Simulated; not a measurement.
# What PBEsol and HSE06 cost for Si215Bi

The system is a supercell of composition Si215Bi with a charge of +1 per cell. A run at the HSE06 level (216 atoms, 1×1×1 shifted k mesh) needed 3.8 min, on one NVIDIA GB200 GPU and 8 threads of an Arm Neoverse V2.

Cell: 216 atoms, edges of 16.298 Å, angles of 90°, 20.04 Å³ per atom. Single point with forces, populations and analysis of states, computed with an electronic-structure code. Settings: plane waves to 420 eV with PAW; a 1×1×1 shifted k mesh; no spin polarisation; symmetry off. HSE06 took 3.8 min on one NVIDIA GB200 GPU and 8 threads of an Arm Neoverse V2. Result: gap 1.40 eV, largest force 0.139 eV/Å.

Starting cell: 216 atoms, edges of 16.298 Å, angles of 90°, 20.04 Å³ per atom. Its atoms' positions may differ from those above. Relaxation of the atoms, computed with an electronic-structure code. Further output: populations. Settings: plane waves to 420 eV with PAW; a 1×1×1 shifted k mesh; no spin polarisation; symmetry off. PBEsol took 10 s on one NVIDIA GB200 GPU and 8 threads of an Arm Neoverse V2. Result: gap 0.72 eV.

The HSE06 run was launched with `dft run in.yaml --threads 8 --pin off --max-ram 118750MiB --runs-dir r --events-out ev --progress --plain --backend cuda --devices 0, --max-vram 170GiB`.

Times are wall-clock times, each measured once on a host shared with other jobs, which makes it rough. Other jobs may have used the GPU too. The times of the program are those of a development build of December 2026. Gaps lie between the cell's highest filled and lowest empty level on the k mesh. The results hold for the settings shown, and need not be converged.
